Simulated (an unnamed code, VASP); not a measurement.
What PBE and HSE06 cost for CdCAs2

The system is a crystal of composition CdCAs2. A run at the HSE06 level (4 atoms, 4×4×2 k mesh) finished in 16 min in VASP, with 1 MPI rank on an Intel Xeon.

Cell: 4 atoms, space group P-4m2, edges of 2.998, 2.998 and 9.136 Å, angles of 90°, 20.52 Å³ per atom. Single points with forces and stress, computed with VASP 6.6.1. Settings: no spin polarisation.

Method    Basis                    k mesh  Gap (eV)  Pressure (GPa)  Largest force (eV/Å)  Wall time  Hardware                      Notes
PBE       PAW (As, C, Cd), 600 eV  6×6×2   none      2.8             0.614                 21 s       1 MPI rank, AMD EPYC (Zen 5)
r²SCAN    PAW (As, C, Cd), 660 eV  4×4×2   none      0.8             0.394                 84 s       1 MPI rank, AMD EPYC (Zen 5)  also fields on a grid
HSE06     PAW (As, C, Cd), 520 eV  4×4×2   none      0.4             0.602                 16 min     1 MPI rank, Intel Xeon
r²SCAN50  PAW (As, C, Cd), 580 eV  4×4×2   none      −3.0            1.283                 53 min     1 MPI rank, Intel Xeon

No ratio to PBE is drawn for r²SCAN, HSE06 or r²SCAN50, since the runs differ in hardware or settings. The times of r²SCAN, HSE06 and r²SCAN50 include a first step with PBE, which took 23 s, 14 s and 14 s.

Starting cell: 4 atoms, space group P-4m2, edges of 2.968, 2.968 and 8.811 Å, angles of 90°, 19.41 Å³ per atom. Relaxation of cell and atoms, computed with the unnamed code. Further output: fields on a grid. Settings: plane waves to 500 eV with PAW; an 8×8×4 k mesh; no spin polarisation; r²SCAN+rVV10. Result: relaxed volume 19.77 Å³/atom, no gap.

Each step of the HSE06 run was launched with:
    mpirun -np 1 vasp_std > vasp.out

Each time is the wall time of a single run on a shared host, where other jobs can slow it. The 4×4×2 mesh is coarse, and a denser one would cost more. The results hold for the settings shown, and need not be converged.
